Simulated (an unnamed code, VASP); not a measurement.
The cost of calculations on CdO2

The system is a crystal of composition CdO2. A relaxation of cell and atoms at the r²SCAN level (3 atoms, 6×6×6 k mesh) needed 3.9 min in VASP, with 1 MPI rank on an Intel Xeon 6975P-C (Granite Rapids).

Starting cell: 3 atoms, space group P6/mmm, edges of 3.446, 3.446 and 3.721 Å, angles of 90°, 90° and 120°, 12.75 Å³ per atom. Relaxation of cell and atoms, computed with VASP 6.6.1. Settings: plane waves to 600 eV with PAW (Cd, O); a 6×6×6 k mesh; no spin polarisation. r²SCAN took 3.9 min with 1 MPI rank on an Intel Xeon 6975P-C (Granite Rapids). Result: relaxed volume 11.24 Å³/atom, no gap.

The time of r²SCAN includes a first step with PBE, which took 7.3 s.

Starting cell: 3 atoms, space group P6/mmm, edges of 3.415, 3.415 and 4.678 Å, angles of 90°, 90° and 120°, 15.75 Å³ per atom. Relaxation of cell and atoms, computed with the unnamed code. Settings: plane waves to 420 eV with PAW; a 7×7×4 k mesh; no spin polarisation; PBE. Result: relaxed volume 15.84 Å³/atom, no gap.

Each step of the r²SCAN run was launched with:
    mpirun -np 1 vasp_std > vasp.out

Times are wall-clock times, each measured once on a shared host, where other jobs can slow it. The results hold for the settings shown, and need not be converged.
